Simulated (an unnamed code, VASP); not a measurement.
# How long does G₀W₀@PBE take for SnCl2?

The system is a crystal of composition SnCl2. A run at the G₀W₀@PBE level (3 atoms, 4×4×4 k mesh) took 6.2 min in the unnamed code, on 2 threads of an Arm Neoverse V1.

Cell: 3 atoms, space group Fm-3m, edges of 4.887 Å, angles of 60°, 27.51 Å³ per atom. Single points, run with the unnamed code. Settings: a 4×4×4 k mesh; no spin polarisation.

| Method | Basis | Gap (eV) | Pressure (GPa) | Wall time | Hardware | Notes |
| --- | --- | --- | --- | --- | --- | --- |
| PBE | PAW, 420 eV | 2.70 | 1.0 | 0.44 s | 4 threads, AMD EPYC 7B13 (Zen 3) | also forces and stress |
| r²SCAN | PAW, 500 eV | 3.01 | 0.0 | 1.9 s | 4 threads, Arm Neoverse N1 | also forces and stress |
| HSE06 | PAW, 420 eV | 3.56 | 0.2 | 8.8 s | 4 threads, AMD EPYC 7B13 (Zen 3) | also forces and stress |
| G₀W₀@LDA | PAW, 420 eV | 3.76 | – | 71 s | 2 threads, Arm Neoverse V1 | 310 empty bands; screening to 140 eV; contour deformation |
| G₀W₀@PBE | PAW, 420 eV | 3.90 | – | 6.2 min | 2 threads, Arm Neoverse V1 | 570 empty bands; screening to 210 eV; contour deformation |
| G₀W₀@r²SCAN | PAW, 500 eV | 4.04 | – | 80 s | 2 threads, Arm Neoverse V1 | 310 empty bands; screening to 140 eV; contour deformation |

No ratio to PBE is drawn for the higher levels, because of different hardware or settings or a very short run. From PBE to HSE06 the gap goes from 2.70 to 3.56 eV. The 3.76 eV of G₀W₀@LDA is a quasiparticle gap; its starting point has 2.51 eV.

The cell is the same as above. Single points, computed with VASP 6.6.1. Settings: a 4×4×4 k mesh; no spin polarisation.

| Method | Basis | Gap (eV) | Pressure (GPa) | Notes |
| --- | --- | --- | --- | --- |
| PBE | PAW (Cl, Sn_d), 500 eV | 2.71 | 0.9 |  |
| r²SCAN | PAW (Cl, Sn_d), 520 eV | 3.02 | −0.1 | also fields on a grid |
| HSE06 | PAW (Cl, Sn_d), 520 eV | 3.56 | 0.1 | also fields on a grid |

Starting cell: 3 atoms, space group Fm-3m, edges of 4.926 Å, angles of 60°, 28.17 Å³ per atom. Relaxation of cell and atoms, computed with VASP 6.6.1. Settings: plane waves to 550 eV with PAW (Cl, Sn_d); a 6×6×6 k mesh; no spin polarisation. r²SCAN result: relaxed volume 27.48 Å³/atom, gap 3.09 eV.

The G₀W₀@PBE run was launched with `dft run input.yaml --threads 2 --pin off --max-ram 3686MiB --backend cpu --events-out ev --progress --plain --runs-dir out`.

Times are wall-clock times, each measured once on a host shared with other jobs, which makes it rough. The unnamed code was a development build of December 2026, and later builds may differ in speed. Gaps are read on the k mesh, which can miss the band edges. The results hold for the settings shown, and need not be converged.
